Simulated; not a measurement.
# C3H10Ge2: results and run times by method

C3H10Ge2 (SMILES C=C[CH2][GeH2][GeH3]) has 15 atoms, and is taken here as neutral and with spin multiplicity 1. A run at the CCSD(T)/def2-SVP level (156 basis functions) took 53 s, on 4 threads of an Arm Neoverse V1. Every run below took under a minute.

Neighbour distances include: Ge–Ge 2.45 Å, Ge–C 2.00 Å, C–C 1.34 to 1.50 Å, Ge–H 1.54 to 1.55 Å. Single points, run with an electronic-structure code. Each run used 4 threads of an Arm Neoverse V1.
- MP2 (def2-TZVPP, 329 functions; 21 frozen orbitals): 11 s; energy −4271.21031 hartree, correlation energy −1.02968 hartree
- CCSD(T) (def2-SVP, 156 functions; 21 frozen orbitals): 53 s; energy −4270.49016 hartree, correlation energy −0.96695 hartree

No ratio is drawn from the two times, since the runs differ in settings.

Another geometry was used too. Neighbour distances include: Ge–Ge 2.38 Å, Ge–C 1.99 Å, C–C 1.32 to 1.49 Å, Ge–H 1.50 to 1.51 Å. Single point, computed with an electronic-structure code. Settings: def2-SVP (156 functions); no search from other starts. r²SCAN-D4 took 2.6 s on 4 threads of an Arm Neoverse V1. Result: energy −4273.61597 hartree.

The CCSD(T)/def2-SVP run was launched with `dft run input.yaml --threads 4 --pin off --max-ram 7830MiB --events-out events.jsonl --progress --plain --runs-dir runs`.

Each time is the wall time of a single run on a shared host, where other jobs can slow it. The program was a development build of December 2026, and later builds may differ in speed. Unless noted, its times include a search for a lower state from other starts. Results belong to these settings; their convergence is not shown here.
